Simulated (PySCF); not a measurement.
# How long does M06-2X take for C3H6LiS?

C3H6LiS has 11 atoms, and is taken here with a charge of +1 and with spin multiplicity 1. A run at the M06-2X/def2-TZVP level (180 basis functions) needed 38 s in PySCF, on 1 thread of an Intel Xeon at 2.5 GHz. Every run below took under a minute.

Neighbour distances include: C–S 1.80 Å, Li–S 2.40 Å, C–C 1.50 Å, S–H 1.33 Å. Single points, computed with PySCF 2.14.0 (with in-house routines). Settings: density fitting. Each run used 1 thread of an Intel Xeon at 2.5 GHz.
- B97-2 (6-31G*, 86 functions): 5.3 s; energy −523.38155 hartree, HOMO–LUMO gap 6.40 eV
- M06-2X (def2-TZVP, 180 functions): 38 s; energy −523.39201 hartree, HOMO–LUMO gap 7.81 eV

No cost ratio is given, since the runs differ in settings.

Each time is the wall time of a single run on a host shared with other jobs, which makes it rough. The results hold for the settings shown, and need not be converged.
